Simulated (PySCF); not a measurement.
# What PBE and B3LYP cost for LuH10O5

LuH10O5 has 16 atoms, and is taken here with a charge of +3 and with spin multiplicity 1. A run at the B3LYP level (201 basis functions) took 39 s in PySCF, on 4 threads of an AMD EPYC 9R45 (Zen 5), building on an earlier run. Every run below took under a minute.

Neighbour distances: Lu–O 2.19 to 2.24 Å, O–H 0.98 Å. Single points with forces, computed with PySCF 2.14.0. Settings: Lu def2-SVP with ECP28, O def2-SVP, H def2-SVP (201 functions); density fitting; started from an earlier run. Each one ran with 4 threads of an AMD EPYC 9R45 (Zen 5).
- PBE: 12 s; energy −1617.07505 hartree, HOMO–LUMO gap 7.31 eV
- M06-L: 18 s; energy −1616.49619 hartree, HOMO–LUMO gap 8.17 eV
- B3LYP: 39 s; energy −1617.22015 hartree, HOMO–LUMO gap 9.66 eV
- CAM-B3LYP: 53 s; energy −1616.98495 hartree, HOMO–LUMO gap 12.82 eV

No ratio to PBE is drawn for M06-L, B3LYP or CAM-B3LYP, because of a start from an earlier run.

The B3LYP run was launched with `OMP_NUM_THREADS=4 python run.py`.

Each time is the wall time of a single run on a host shared with other jobs, which makes it rough. The results hold for the settings shown, and need not be converged.
